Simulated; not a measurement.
# Timings for C4H4Zn: r²SCAN, CCSD(T) and more

C4H4Zn (SMILES C#C[C](=C)[ZnH]) has 9 atoms, and is taken here as neutral and with spin multiplicity 1. A run at the CCSD(T)/def2-SVP level (107 basis functions) finished in 35 s, on 2 threads of an Intel Xeon at 2.5 GHz (Skylake/Cascade Lake).

Neighbour distances: Zn–C 1.95 Å, C–C 1.22 to 1.42 Å, Zn–H 1.54 Å, C–H 1.07 to 1.10 Å. Single points, run with an electronic-structure code. Each run used 2 threads of an Intel Xeon at 2.5 GHz (Skylake/Cascade Lake).

| Method | Basis | Energy (hartree) | Correlation energy (hartree) | HOMO–LUMO gap (eV) | Dipole (D) | Wall time | Notes |
| --- | --- | --- | --- | --- | --- | --- | --- |
| PBE0 | def2-TZVPD (235 functions) | −1933.72426 | – | 5.71 | 0.51 | 23 s | also forces |
| MP2 | def2-TZVPP (244 functions) | −1933.00953 | −1.46418 | – | – | 22 s | 9 frozen orbitals |
| CCSD(T) | def2-SVP (107 functions) | −1932.05968 | −0.92977 | – | – | 35 s | 9 frozen orbitals |

No ratio to PBE0/def2-TZVPD is drawn for MP2/def2-TZVPP or CCSD(T)/def2-SVP, since the runs differ in settings.

Another geometry was used too. Neighbour distances: Zn–C 2.00 Å, C–C 1.20 to 1.41 Å, Zn–H 1.53 Å, C–H 1.05 to 1.08 Å. Single point, computed with an electronic-structure code. Settings: def2-SVP (107 functions); no search from other starts. r²SCAN-D4 took 3.6 s on 2 threads of an Intel Xeon at 2.5 GHz (Skylake/Cascade Lake). Result: energy −1933.62529 hartree, HOMO–LUMO gap 4.42 eV.

The CCSD(T)/def2-SVP run was launched with `dft run input.yaml --threads 2 --pin off --max-ram 4350MiB --events-out events.jsonl --progress --plain --runs-dir runs`.

Each time is the wall time of a single run on a shared host, where other jobs can slow it. The times of the program are those of a development build of December 2026. Unless noted, its times include a search for a lower state from other starts. The results hold for the settings shown, and need not be converged.
